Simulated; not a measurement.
# SnSi2N4: results and run times by method

The system is a crystal of composition SnSi2N4. A run at the HSE06 level (14 atoms, 2×6×2 k mesh) finished in 52 s, on one NVIDIA H100 GPU and 2 threads of an AMD EPYC 7R13 (Zen 3).

Cell: 14 atoms, space group P2_1/m, edges of 8.092, 3.054 and 8.140 Å, angles of 90°, 121.2° and 90°, 12.28 Å³ per atom. Single points with forces, stress and bands on a path, computed with an electronic-structure code. Settings: no spin polarisation. Hardware for each run: one NVIDIA H100 GPU and 2 threads of an AMD EPYC 7R13 (Zen 3).
- PBE (plane waves to 420 eV with PAW; 4×8×4 mesh): 6.9 s; gap 2.26 eV, pressure 5.0 GPa, largest force 0.119 eV/Å
- r²SCAN (plane waves to 500 eV with PAW; 4×8×4 mesh): 7.3 s; gap 2.71 eV, pressure 0.0 GPa, largest force 0.004 eV/Å
- HSE06 (plane waves to 420 eV with PAW; 2×6×2 mesh): 52 s; gap 3.66 eV, pressure −1.1 GPa, largest force 0.236 eV/Å
- PBE0 (plane waves to 420 eV with PAW; 2×6×2 mesh; also fields on a grid): 56 s; gap 4.40 eV, pressure −1.2 GPa, largest force 0.239 eV/Å

No ratio to PBE is drawn for r²SCAN, HSE06 or PBE0, since the runs differ in settings.

Starting cell: 14 atoms, space group P2_1/m, edges of 8.161, 3.079 and 8.200 Å, angles of 90°, 121.2° and 90°, 12.59 Å³ per atom. Relaxation of cell and atoms, computed with an electronic-structure code. Settings: plane waves to 500 eV with PAW; a 4×8×4 k mesh; no spin polarisation. r²SCAN took 14 s on one NVIDIA H100 GPU and 2 threads of an AMD EPYC 7R13 (Zen 3). Result: relaxed volume 12.28 Å³/atom, gap 2.71 eV.

Each time is the wall time of a single run on a shared host, where other jobs can slow it. Other jobs may have used the GPU too. The times of the program are those of a development build of December 2026. Gaps are read on the k mesh, which can miss the band edges. Results belong to these settings; their convergence is not shown here.
